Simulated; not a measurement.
Timings for K3PtH5: PBE and r²SCAN

The system is a crystal of composition K3PtH5. A run at the r²SCAN level (18 atoms, 4×4×5 k mesh) finished in 29 s, on 1 thread of an Intel Xeon 6975P-C (Granite Rapids).

Cell: 18 atoms, space group P4/mbm, edges of 7.360, 7.360 and 5.714 Å, angles of 90°, 17.20 Å³ per atom. Single points with forces, stress, populations and field gradients, run with an electronic-structure code. Settings: a 4×4×5 k mesh; no spin polarisation. Each run used 1 thread of an Intel Xeon 6975P-C (Granite Rapids).

Method  Basis        Gap (eV)  Pressure (GPa)  Largest force (eV/Å)  Wall time  Notes
PBE     PAW, 420 eV  3.14      1.0             0.129                 16 s       also fields on a grid
r²SCAN  PAW, 500 eV  3.51      −0.1            0.027                 29 s

No ratio is drawn from the two times, since the runs differ in settings.

The r²SCAN run was launched with:
    dft run input.yaml --threads 1 --pin off --max-ram 2560MiB --backend cpu --events-out ev --progress --plain --runs-dir out

Each time is the wall time of a single run on a shared host, where other jobs can slow it. The times of the program are those of a development build of December 2026. Gaps are read on the k mesh, which can miss the band edges. The results hold for the settings shown, and need not be converged.
